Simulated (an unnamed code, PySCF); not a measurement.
# Timings for C5H10O2: PBE, CCSD(T) and more

C5H10O2 (SMILES CCOC(=O)CC) has 17 atoms, and is taken here as neutral and with spin multiplicity 1. A run at the CCSD(T)/def2-TZVPP level (357 basis functions) took 30 s in the unnamed code, on one NVIDIA H100 GPU and 2 threads of an AMD EPYC 7R13 (Zen 3).

Neighbour distances: C–O 1.20 to 1.43 Å, C–C 1.50 to 1.51 Å, C–H 1.09 Å. Single points, computed with the unnamed code. Hardware for each run: one NVIDIA H100 GPU and 2 threads of an AMD EPYC 7R13 (Zen 3).

| Method | Basis | Energy (hartree) | Correlation energy (hartree) | HOMO–LUMO gap (eV) | Dipole (D) | Wall time | Notes |
| --- | --- | --- | --- | --- | --- | --- | --- |
| PBE-D4 | def2-TZVPP (357 functions) | −346.74198 | – | 5.54 | 1.69 | 8.5 s | also forces |
| r²SCAN-D4 | def2-TZVPP (357 functions) | −346.96848 | – | 6.15 | 1.73 | 15 s | also forces |
| B3LYP-D4 | def2-TZVPP (357 functions) | −347.18785 | – | 7.80 | 1.73 | 14 s | also forces |
| PBE0-D4 | def2-TZVPP (357 functions) | −346.76803 | – | 8.35 | – | 8.5 s |  |
| ωB97X-V | def2-TZVPP (357 functions) | −347.05594 | – | 13.18 | – | 22 s |  |
| B2PLYP | def2-TZVPP (357 functions) | −346.87716 | – | – | – | 11 s | 7 frozen orbitals |
| MP2 | def2-QZVPP (699 functions) | −346.47247 | −1.40647 | – | – | 13 s | 7 frozen orbitals |
| CCSD(T) | def2-TZVPP (357 functions) | −346.46941 | −1.41930 | – | – | 30 s | 7 frozen orbitals |

No ratio to PBE-D4/def2-TZVPP is drawn for the higher levels, because of different settings or a GPU on a shared host.

Another geometry was used too. Neighbour distances: C–O 1.20 to 1.43 Å, C–C 1.51 to 1.52 Å, C–H 1.09 Å. TDDFT calculations with polarisability, computed with PySCF 2.14.0 (with in-house routines). Settings: density fitting. Each one ran with 1 thread of an Arm Neoverse V1.

| Method | Basis | Lowest singlet excitation (eV) | HOMO–LUMO gap (eV) | Notes |
| --- | --- | --- | --- | --- |
| LDA | pcSseg-0 (83 functions) | 5.86 | 5.57 | 6 singlets and 2 triplets |
| PBE0 | def2-SVPD (226 functions) | 6.01 | 8.32 | 6 singlets and 2 triplets |

The CCSD(T)/def2-TZVPP run was launched with `dft run in.yaml --threads 2 --pin off --events-out ev --progress --plain --max-ram 32768MiB --backend cuda --devices 0, --max-vram 18GiB`.

Times are wall-clock times, each measured once on a shared host, where other jobs can slow it. Other jobs may have used the GPU too. The unnamed code was a development build of December 2026, and later builds may differ in speed. Unless noted, its times include a search for a lower state from other starts. The results hold for the settings shown, and need not be converged.
